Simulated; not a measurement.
# Timings for NbSCl3: LDA, CCSD(T) and more

NbSCl3 (SMILES [S]=[Nb]([Cl])([Cl])[Cl]) has 5 atoms, and is taken here as neutral and with spin multiplicity 1. A run at the CCSD(T)/def2-TZVPP level (224 basis functions) took 51 s, on 4 threads of an Arm Neoverse V2.

Neighbour distances: Nb–Cl 2.26 Å, Nb–S 2.12 Å. Single points, computed with an electronic-structure code. Settings: core potential. Hardware for each run: 4 threads of an Arm Neoverse V2.

| Method | Basis | Energy (hartree) | Correlation energy (hartree) | HOMO–LUMO gap (eV) | Dipole (D) | Wall time | Notes |
| --- | --- | --- | --- | --- | --- | --- | --- |
| LDA | def2-TZVPP (224 functions) | −1830.18662 | – | 3.21 | – | 1.2 s |  |
| BLYP-D4 | def2-TZVPP (224 functions) | −1836.09596 | – | 3.21 | – | 2.2 s |  |
| B97M-V | def2-TZVPP (224 functions) | −1835.65585 | – | 3.65 | – | 9.0 s |  |
| r²SCAN-D4 | def2-TZVPP (224 functions) | −1836.02631 | – | 3.58 | 0.73 | 6.5 s | also forces |
| HSE06-D4 | def2-TZVPP (224 functions) | −1835.46833 | – | 4.37 | – | 4.3 s |  |
| PBE0-D4 | def2-TZVPP (224 functions) | −1835.49896 | – | 5.14 | – | 3.9 s |  |
| r²SCANh-D4 | def2-TZVPP (224 functions) | −1835.99497 | – | 4.29 | – | 8.0 s |  |
| B2PLYP | def2-TZVPP (224 functions) | −1835.50926 | – | – | – | 6.5 s | 20 frozen orbitals |
| MP2 | def2-QZVPP (361 functions) | −1834.08994 | −1.34367 | – | – | 13 s | 20 frozen orbitals |
| RPA@PBE | def2-TZVPP (224 functions) | −1834.46632 | −1.85693 | – | – | 4.6 s | 20 frozen orbitals |
| CCSD(T) | def2-TZVPP (224 functions) | −1833.99677 | −1.30452 | – | – | 51 s | 20 frozen orbitals |

On like hardware and at like settings, B2PLYP/def2-TZVPP took about 5.2 times as long as LDA/def2-TZVPP, RPA@PBE/def2-TZVPP about 3.7 times and CCSD(T)/def2-TZVPP about 40 times. No ratio to LDA/def2-TZVPP is drawn for r²SCAN-D4/def2-TZVPP or MP2/def2-QZVPP, since the runs differ in settings.

The CCSD(T)/def2-TZVPP run was launched with `dft run in.yaml --threads 4 --pin off --events-out ev --progress --plain --max-ram 10444MiB`.

Each time is the wall time of a single run on a shared host, where other jobs can slow it. The times of the program are those of a development build of December 2026. Unless noted, its times include a search for a lower state from other starts. The results hold for the settings shown, and need not be converged.
